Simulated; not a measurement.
How long does HSE06 take for Ti2CN?

The system is a crystal of composition Ti2CN. A relaxation of cell and atoms at the HSE06 level (4 atoms, 6×6×6 k mesh) needed 3.3 min, on one NVIDIA H100 GPU and 2 threads of an AMD EPYC 7R13 (Zen 3). Every run below took under five minutes.

Starting cell: 4 atoms, space group R-3m, edges of 5.255 Å, angles of 33.5°, 9.83 Å³ per atom. Relaxations of cell and atoms, run with an electronic-structure code. Settings: no spin polarisation.

Method  Basis        k mesh    Relaxed volume (Å³/atom)  Gap (eV)  Wall time  Hardware                                            Notes
PBE     PAW, 420 eV  18×18×18  9.87                      none      1.9 min    1 thread, Arm Neoverse V2
r²SCAN  PAW, 500 eV  18×18×18  9.79                      none      4.7 min    1 thread, Arm Neoverse V1
HSE06   PAW, 420 eV  6×6×6     9.63                      none      3.3 min    1 × NVIDIA H100 + 2 threads, AMD EPYC 7R13 (Zen 3)  also fields on a grid
PBE0    PAW, 420 eV  6×6×6     9.62                      none      2.7 min    1 × NVIDIA H100 + 2 threads, AMD EPYC 7R13 (Zen 3)

No ratio to PBE is drawn for r²SCAN, HSE06 or PBE0, since the runs differ in hardware and settings.

The r²SCAN run was launched with:
    dft run input.yaml --threads 1 --pin off --max-ram 2560MiB --backend cpu --events-out ev --progress --plain --runs-dir out

Each time is the wall time of a single run on a host shared with other jobs, which makes it rough. Other jobs may have used the GPU too. The times of the program are those of a development build of December 2026. The results hold for the settings shown, and need not be converged.
